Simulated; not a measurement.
# GaBHCl: results and run times by method

GaBHCl has 4 atoms, and is taken here as neutral and with spin multiplicity 5, which need not be its ground state. A run at the CCSDT(Q)/cc-pVDZ level (64 basis functions) needed 2.2 min, on 1 thread of an Arm Neoverse V1. Every run below took under five minutes.

Neighbour distances: Ga–Cl 2.11 Å, Ga–B 1.91 Å, B–H 1.18 Å. Single points, run with an electronic-structure code. Settings: cc-pVDZ (64 functions); unrestricted. Each run used 1 thread of an Arm Neoverse V1.

| Method | Energy (hartree) | Correlation energy (hartree) | Wall time | Notes |
| --- | --- | --- | --- | --- |
| BLYP | −2410.25702 | – | 12 s |  |
| PBE | −2409.68755 | – | 11 s |  |
| r²SCAN | −2410.15300 | – | 39 s |  |
| HF | −2407.75362 | – | 5.5 s |  |
| B3LYP | −2410.26600 | – | 13 s |  |
| PBE0 | −2409.76513 | – | 6.0 s |  |
| ωB97M-V | −2410.04719 | – | 23 s |  |
| B2PLYP | −2409.59818 | – | 7.5 s | 20 frozen orbitals |
| RPA@PBE | −2408.14474 | −0.45366 | 18 s | 20 frozen orbitals |
| CCSD | −2408.01034 | −0.25672 | 33 s | 20 frozen orbitals |
| CCSD(T) | −2408.01805 | −0.26442 | 34 s | 20 frozen orbitals |
| CCSDT(Q) | −2408.02047 | −0.26684 | 2.2 min | 20 frozen orbitals |

No ratio to PBE is drawn for the higher levels, because of searches for a lower state. CCSDT(Q) lies 2.42 millihartree below CCSD(T).

The CCSDT(Q) run was launched with `dft run in.yaml --threads 1 --pin off --events-out ev --progress --plain --max-ram 2393MiB`.

Times are wall-clock times, each measured once on a shared host, where other jobs can slow it. The program was a development build of December 2026, and later builds may differ in speed. Unless noted, its times include a search for a lower state from other starts. The results hold for the settings shown, and need not be converged.
